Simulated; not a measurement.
# How long does r²SCAN take for C2H10B2O2?

C2H10B2O2 (SMILES C[BH2-][OH+][B-](C)=[OH+]) has 16 atoms, and is taken here as neutral and with spin multiplicity 1. A run at the r²SCAN-D4/def2-SVP level (134 basis functions) needed 1.9 s, on 2 threads of an Arm Neoverse V2. Every run below took under ten seconds.

Neighbour distances include: B–O 1.35 to 1.66 Å, B–C 1.58 to 1.62 Å, O–H 0.96 Å, C–H 1.08 to 1.09 Å. Single points, run with an electronic-structure code. Hardware for each run: 2 threads of an Arm Neoverse V2.
- r²SCAN-D4 (def2-SVP, 134 functions; no search from other starts): 1.9 s; energy −282.10114 hartree, HOMO–LUMO gap 6.53 eV
- HF (STO-3G, 40 functions): 0.18 s; energy −277.19650 hartree

No ratio is drawn from the two times, since the runs differ in settings.

The r²SCAN-D4/def2-SVP run was launched with `dft run input.yaml --threads 2 --pin off --max-ram 6090MiB --events-out events.jsonl --progress --plain --runs-dir runs`.

Each time is the wall time of a single run on a shared host, where other jobs can slow it. The program was a development build of December 2026, and later builds may differ in speed. Unless noted, its times include a search for a lower state from other starts. The results hold for the settings shown, and need not be converged.
